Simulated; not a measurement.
# Timings for Al2H3O: PBE, CCSD(T) and more

Al2H3O has 6 atoms, and is taken here as neutral and with spin multiplicity 2. A run at the CCSD(T)/def2-TZVPP level (157 basis functions) needed 63 s, on 2 threads of an Intel Xeon Platinum 8259CL (Cascade Lake). Every run below took under five minutes.

Neighbour distances: Al–Al 2.63 Å, Al–O 2.16 Å, Al–H 1.62 Å, O–H 0.96 to 0.97 Å. Single points, computed with an electronic-structure code. Settings: def2-TZVPP (157 functions); unrestricted. Each run used 2 threads of an Intel Xeon Platinum 8259CL (Cascade Lake).
- PBE-D4: 6.0 s; energy −561.51735 hartree
- r²SCAN-D4: 34 s; energy −561.76712 hartree
- B3LYP-D4: 8.5 s; energy −561.91724 hartree
- PBE0-D4: 13 s; energy −561.55630 hartree
- ωB97M-V: 33 s; energy −561.79314 hartree
- CCSD(T) (11 frozen orbitals): 63 s; energy −560.85476 hartree, correlation energy −0.42534 hartree

No ratio to PBE-D4 is drawn for the higher levels, because of different settings or searches for a lower state. ⟨S²⟩ of the unrestricted determinant reaches 1.33, against 0.75 for a pure spin state. The T1 diagnostic reaches 0.074, so coupled cluster is less dependable here than usual.

The CCSD(T) run was launched with `dft run in.yaml --threads 2 --pin off --events-out ev --progress --plain --max-ram 4352MiB`.

Each time is the wall time of a single run on a shared host, where other jobs can slow it. The program was a development build of December 2026, and later builds may differ in speed. Unless noted, its times include a search for a lower state from other starts. The results hold for the settings shown, and need not be converged.
